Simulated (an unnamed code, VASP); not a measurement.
The cost of calculations on NiSe

The system is a crystal of composition NiSe.

Cell: 2 atoms, space group F-43m, edges of 3.773 Å, angles of 60°, 19.00 Å³ per atom. Single points with forces and stress, computed with the unnamed code. Settings: a 10×10×10 k mesh. Hardware for each run: 2 threads of an Arm Neoverse V2.

Method  Basis        Gap (eV)  Pressure (GPa)  Net moment (μB)  Wall time  Notes
PBE     PAW, 420 eV  none      0.0             –                1.6 s      no spin polarisation
r²SCAN  PAW, 500 eV  none      −2.6            0.18             23 s       spin-polarised; also populations and fields on a grid

No cost ratio is given, since the runs differ in settings.

Another cell: 2 atoms, space group F-43m, edges of 3.818 Å, angles of 60°, 19.68 Å³ per atom. Single point with populations, computed with VASP 6.6.1. Settings: plane waves to 520 eV with PAW (Ni, Se); a 6×6×6 k mesh; spin-polarised; HSE06. Result: no gap, pressure −6.4 GPa, net moment 0.02 μB.

Each step of the HSE06 run was launched with:
    mpirun -np 4 vasp_std > vasp.out

Each time is the wall time of a single run on a host shared with other jobs, which makes it rough. The times of the unnamed code are those of a development build of December 2026. With spin, its times can include a search for a lower state. Some runs may not have reached the lowest state. Results belong to these settings; their convergence is not shown here.
